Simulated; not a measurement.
What HF and r²SCAN cost for InAlHF2

InAlHF2 (SMILES [F][Al]([F])[InH]) has 5 atoms, and is taken here as neutral and with spin multiplicity 2. A run at the r²SCAN-D4/def2-SVP level (77 basis functions) finished in 9.6 s, on 1 thread of an Arm Neoverse N1. Every run below took under ten seconds.

Neighbour distances: In–Al 3.02 Å, Al–F 1.67 to 1.70 Å, In–H 2.10 Å. Single points, run with an electronic-structure code. Settings: unrestricted. Each run used 1 thread of an Arm Neoverse N1.

Method     Basis                    Energy (hartree)  Wall time  Notes
r²SCAN-D4  def2-SVP (77 functions)  −632.65914        9.6 s      no search from other starts; core potential
HF         STO-3G (47 functions)    −6118.46499       4.2 s

No ratio is drawn from the two times, since the runs differ in settings. ⟨S²⟩ of the unrestricted determinant reaches 0.92, against 0.75 for a pure spin state.

The r²SCAN-D4/def2-SVP run was launched with:
    dft run input.yaml --threads 1 --pin off --max-ram 2610MiB --events-out events.jsonl --progress --plain --runs-dir runs

Times are wall-clock times, each measured once on a shared host, where other jobs can slow it. The times of the program are those of a development build of December 2026. Unless noted, its times include a search for a lower state from other starts. The results hold for the settings shown, and need not be converged.
